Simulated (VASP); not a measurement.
Timings for RbCoF3: PBE and r²SCAN

The system is a periodic cell of composition RbCoF3. A run at the r²SCAN level (15 atoms, 6×6×6 k mesh) needed 2.4 h in VASP, with 1 MPI rank on an AMD EPYC (Zen 5).

Cell: 5 atoms, edges of 3.938, 3.939 and 3.938 Å, angles of 90.1°, 89.9° and 90.1°, 12.22 Å³ per atom. Single point with forces, stress, populations and fields on a grid, computed with VASP 6.6.1. Settings: plane waves to 600 eV with PAW (Co, F, Rb_sv); a 5×5×5 k mesh; spin-polarised. PBE+U (U = 1.36 eV on Co) took 3.9 min with 1 MPI rank on an AMD EPYC (Zen 5). Result: no gap, pressure 17.5 GPa, net moment 3.00 μB.

Another cell: 15 atoms, space group R-3m, edges of 6.069, 6.069 and 8.174 Å, angles of 68.2°, 90° and 60°, 15.70 Å³ per atom. Single point with forces and stress, computed with VASP 6.6.1. Settings: plane waves to 660 eV with PAW (Co, F, Rb_sv); a 6×6×6 k mesh; no spin polarisation. r²SCAN took 2.4 h with 1 MPI rank on an AMD EPYC (Zen 5). Result: no gap, pressure −4.1 GPa, largest force 0.400 eV/Å.

The time of r²SCAN includes a first step with PBE, which took 21 min.

Each step of the r²SCAN run was launched with:
    mpirun -np 1 vasp_std > vasp.out

Times are wall-clock times, each measured once on a host shared with other jobs, which makes it rough. Results belong to these settings; their convergence is not shown here.
